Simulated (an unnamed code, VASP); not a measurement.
# What r²SCAN cost for Nb20H

The system is a supercell of composition Nb20H. A relaxation of the atoms at the r²SCAN level (21 atoms, 3×3×3 k mesh) took 2.4 min in the unnamed code, on 8 threads of an Intel Xeon at 2.7 GHz.

Starting cell: 21 atoms, edges of 7.202 Å, angles of 80.9°, 17.18 Å³ per atom. Relaxation of the atoms, computed with the unnamed code. Further output: fields on a grid. Settings: plane waves to 500 eV with PAW; a 3×3×3 k mesh; no spin polarisation. r²SCAN took 2.4 min on 8 threads of an Intel Xeon at 2.7 GHz. Result: no gap.

Another structure of this composition: 21 atoms, edges of 7.217 Å, angles of 80.9°, 17.29 Å³ per atom. Single point with forces and stress, computed with VASP 6.6.1. Settings: plane waves to 520 eV with PAW (H, Nb_sv); a 3×3×3 k mesh; no spin polarisation; PBE. Result: no gap, pressure 0.7 GPa.

The r²SCAN run was launched with `dft run input.yaml --threads 8 --pin off --max-ram 20480MiB --backend cpu --events-out ev --progress --plain --runs-dir out`.

Times are wall-clock times, each measured once on a shared host, where other jobs can slow it. The times of the unnamed code are those of a development build of December 2026. The results hold for the settings shown, and need not be converged.
